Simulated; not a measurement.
# How long does B3LYP take for CH5AlO2?

CH5AlO2 (SMILES O[CH2][AlH][OH]) has 9 atoms, and is taken here as neutral and with spin multiplicity 1. A geometry optimisation at the B3LYP/def2-SVP level (85 basis functions) needed 48 s, on 2 threads of an Arm Neoverse V1.

Neighbour distances at the start include: Al–O 1.82 Å, Al–C 1.99 Å, C–O 1.33 Å, Al–H 1.59 Å. Geometry optimisations, computed with an electronic-structure code. Settings: def2-SVP (85 functions).
- PBE-D4: 19 s on 2 threads of an Arm Neoverse V2; energy −433.44570 hartree, dipole 2.07 D
- B3LYP (unrestricted): 48 s on 2 threads of an Arm Neoverse V1; energy −433.82193 hartree, dipole 2.19 D
- CAM-B3LYP-D4: 38 s on 2 threads of an Intel Xeon Platinum 8488C (Sapphire Rapids); energy −433.73466 hartree, dipole 3.32 D

No ratio to PBE-D4 is drawn for B3LYP or CAM-B3LYP-D4, since the runs differ in hardware and settings.

The B3LYP run was launched with `dft run input.yaml --threads 2 --pin off --max-ram 3072MiB --backend cpu --events-out ev --progress --plain --runs-dir out`.

Times are wall-clock times, each measured once on a shared host, where other jobs can slow it. The program was a development build of December 2026, and later builds may differ in speed. Unless noted, its times include a search for a lower state from other starts. The results hold for the settings shown, and need not be converged.
